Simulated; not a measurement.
# What PBE and CCSD(T) cost for WB7

WB7 has 8 atoms, and is taken here with a charge of +1 and with spin multiplicity 1. A run at the CCSD(T)/def2-SVP level (130 basis functions) finished in 27 s, on 4 threads of an Arm Neoverse V1, building on an earlier run. Every run below took under a minute.

Neighbour distances: W–B 1.98 to 2.37 Å, B–B 1.54 to 1.89 Å. Single points, run with an electronic-structure code. Settings: no search from other starts; core potential. Each run used 4 threads of an Arm Neoverse V1.

| Method | Basis | Energy (hartree) | Correlation energy (hartree) | HOMO–LUMO gap (eV) | Wall time | Notes |
| --- | --- | --- | --- | --- | --- | --- |
| PBE-D4 | def2-TZVP (257 functions) | −240.36956 | – | 0.39 | 3.2 s | started from an earlier run |
| r²SCAN-D4 | def2-TZVP (257 functions) | −240.50308 | – | 0.90 | 6.5 s | started from an earlier run |
| PBE0-D4 | def2-TZVP (257 functions) | −240.32384 | – | 2.49 | 4.9 s |  |
| CCSD(T) | def2-SVP (130 functions) | −239.39780 | −0.96016 | – | 27 s | 7 frozen orbitals; started from an earlier run |

No ratio to PBE-D4/def2-TZVP is drawn for r²SCAN-D4/def2-TZVP, PBE0-D4/def2-TZVP or CCSD(T)/def2-SVP, because of different settings or a start from an earlier run. The T1 diagnostic reaches 0.049, so coupled cluster is less dependable here than usual.

The CCSD(T)/def2-SVP run was launched with `dft run in.yaml --threads 4 --pin off --events-out ev --progress --plain --max-ram 4787MiB`.

Each time is the wall time of a single run on a shared host, where other jobs can slow it. The times of the program are those of a development build of December 2026. Results belong to these settings; their convergence is not shown here.
